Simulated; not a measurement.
# Timings for C2H10N2Si2: r²SCAN, CCSD(T) and more

C2H10N2Si2 (SMILES C=C[SiH2]N[SiH2]N) has 16 atoms, and is taken here as neutral and with spin multiplicity 1. A run at the CCSD(T)/def2-SVP level (142 basis functions) needed 11 s, on 2 threads of an Intel Xeon 6975P-C (Granite Rapids).

Neighbour distances include: Si–N 1.74 to 1.75 Å, Si–C 1.88 Å, C–C 1.35 Å, Si–H 1.51 Å. Single points, computed with an electronic-structure code. Each one ran with 2 threads of an Intel Xeon 6975P-C (Granite Rapids).

| Method | Basis | Energy (hartree) | Correlation energy (hartree) | Wall time | Notes |
| --- | --- | --- | --- | --- | --- |
| MP2 | def2-TZVPP (348 functions) | −769.49457 | −1.00032 | 9.6 s | 14 frozen orbitals |
| CCSD(T) | def2-SVP (142 functions) | −768.96456 | −0.90440 | 11 s | 14 frozen orbitals |

No cost ratio is given, since the runs differ in settings.

Another geometry was used too. Neighbour distances include: Si–N 1.73 Å, Si–C 1.89 Å, C–C 1.32 Å, Si–H 1.46 to 1.47 Å. Single point, run with an electronic-structure code. Settings: def2-SVP (142 functions); no search from other starts. r²SCAN-D4 took 1.6 s on 2 threads of an Intel Xeon 6975P-C (Granite Rapids). Result: energy −770.27496 hartree, HOMO–LUMO gap 5.28 eV.

The CCSD(T)/def2-SVP run was launched with `dft run input.yaml --threads 2 --pin off --max-ram 5220MiB --events-out events.jsonl --progress --plain --runs-dir runs`.

Each time is the wall time of a single run on a host shared with other jobs, which makes it rough. The program was a development build of December 2026, and later builds may differ in speed. Unless noted, its times include a search for a lower state from other starts. Results belong to these settings; their convergence is not shown here.
